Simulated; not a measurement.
# Timings for MgSiSeO: r²SCAN, CCSD(T) and more

MgSiSeO (SMILES [Se]=[Si]1[O][Mg]1) has 4 atoms, and is taken here as neutral and with spin multiplicity 1. A run at the CCSD(T)/def2-TZVPP level (153 basis functions) needed 66 s, on 2 threads of an Arm Neoverse V1. Every run below took under five minutes.

Neighbour distances: Si–Se 2.14 Å, Mg–Si 2.46 Å, Si–O 1.55 Å, Mg–O 1.94 Å. Single points, computed with an electronic-structure code. Hardware for each run: 2 threads of an Arm Neoverse V1.

| Method | Basis | Energy (hartree) | Wall time | Notes |
| --- | --- | --- | --- | --- |
| r²SCAN-D4 | def2-SVP (82 functions) | −2965.79617 | 1.8 s | no search from other starts |
| HF | STO-3G (41 functions) | −2930.00579 | 0.20 s |  |

No cost ratio is given, since the runs differ in settings.

Another geometry was used too. Neighbour distances: Si–Se 2.09 Å, Mg–Si 2.55 Å, Si–O 1.60 Å, Mg–O 1.94 Å. Single point, computed with an electronic-structure code. Settings: def2-TZVPP (153 functions). CCSD(T) (16 frozen orbitals) took 66 s on 2 threads of an Arm Neoverse V1. Result: energy −2964.18850 hartree, correlation energy −0.85564 hartree.

The CCSD(T)/def2-TZVPP run was launched with `dft run input.yaml --threads 2 --pin off --max-ram 4350MiB --events-out events.jsonl --progress --plain --runs-dir runs`.

Times are wall-clock times, each measured once on a shared host, where other jobs can slow it. The times of the program are those of a development build of December 2026. Unless noted, its times include a search for a lower state from other starts. Results belong to these settings; their convergence is not shown here.
